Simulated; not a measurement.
# The cost of calculations on C4H6BCl

C4H6BCl (SMILES CC1=CB(Cl)C1) has 12 atoms, and is taken here as neutral and with spin multiplicity 1. A run at the CCSD(T)/def2-TZVPP level (281 basis functions) needed 4.7 min, on 4 threads of an Arm Neoverse V1. Every run below took under five minutes.

Neighbour distances: B–Cl 1.74 Å, C–C 1.36 to 1.53 Å, B–C 1.52 to 1.60 Å, C–H 1.08 to 1.10 Å. Single points, computed with an electronic-structure code. Each one ran with 4 threads of an Arm Neoverse V1.

| Method | Basis | Energy (hartree) | Correlation energy (hartree) | HOMO–LUMO gap (eV) | Dipole (D) | Wall time | Notes |
| --- | --- | --- | --- | --- | --- | --- | --- |
| PBE-D4 | def2-TZVPP (281 functions) | −640.73893 | – | 4.43 | 2.61 | 3.4 s | also forces |
| r²SCAN-D4 | def2-TZVPP (281 functions) | −641.03014 | – | 4.87 | 2.72 | 6.0 s | also forces |
| PBE0-D4 | def2-TZVPP (281 functions) | −640.80350 | – | 6.50 | – | 4.0 s |  |
| ωB97M-V | def2-TZVPP (281 functions) | −641.06391 | – | 10.73 | 2.61 | 15 s | also forces |
| ωB97X-V | def2-TZVPP (281 functions) | −641.05470 | – | 10.98 | – | 10 s |  |
| B2PLYP | def2-TZVPP (281 functions) | −640.86984 | – | – | – | 7.5 s | 10 frozen orbitals |
| MP2 | def2-QZVPP (535 functions) | −640.25591 | −0.99923 | – | – | 34 s | 10 frozen orbitals |
| CCSD(T) | def2-TZVPP (281 functions) | −640.26482 | −1.02845 | – | – | 4.7 min | 10 frozen orbitals |

At the same numerical settings on the same kind of machine, r²SCAN-D4/def2-TZVPP took about 1.8 times as long as PBE-D4/def2-TZVPP, and ωB97M-V/def2-TZVPP about 4.3 times. No ratio to PBE-D4/def2-TZVPP is drawn for the other higher levels, since the runs differ in settings.

The CCSD(T)/def2-TZVPP run was launched with `dft run in.yaml --threads 4 --pin off --events-out ev --progress --plain --max-ram 10444MiB`.

Times are wall-clock times, each measured once on a host shared with other jobs, which makes it rough. The times of the program are those of a development build of December 2026. Unless noted, its times include a search for a lower state from other starts. The results hold for the settings shown, and need not be converged.
